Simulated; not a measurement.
# What HF and r²SCAN cost for C3H3CaLi

C3H3CaLi has 8 atoms, and is taken here as neutral and with spin multiplicity 1. A run at the r²SCAN-D4/def2-SVP level (90 basis functions) finished in 1.4 s, on 2 threads of an Intel Xeon Platinum 8488C (Sapphire Rapids). Every run below took under ten seconds.

Neighbour distances include: Ca–C 2.82 to 2.91 Å, Li–Ca 2.68 Å, C–C 1.32 to 1.57 Å, Li–C 2.07 Å. Single points, computed with an electronic-structure code. Each one ran with 2 threads of an Intel Xeon Platinum 8488C (Sapphire Rapids).

| Method | Basis | Energy (hartree) | Wall time | Notes |
| --- | --- | --- | --- | --- |
| r²SCAN-D4 | def2-SVP (90 functions) | −800.81085 | 1.4 s | no search from other starts |
| HF | STO-3G (36 functions) | −791.12266 | 0.16 s |  |

No ratio is drawn from the two times, since the runs differ in settings.

The r²SCAN-D4/def2-SVP run was launched with `dft run input.yaml --threads 2 --pin off --max-ram 4350MiB --events-out events.jsonl --progress --plain --runs-dir runs`.

Times are wall-clock times, each measured once on a host shared with other jobs, which makes it rough. The program was a development build of December 2026, and later builds may differ in speed. Unless noted, its times include a search for a lower state from other starts. The results hold for the settings shown, and need not be converged.
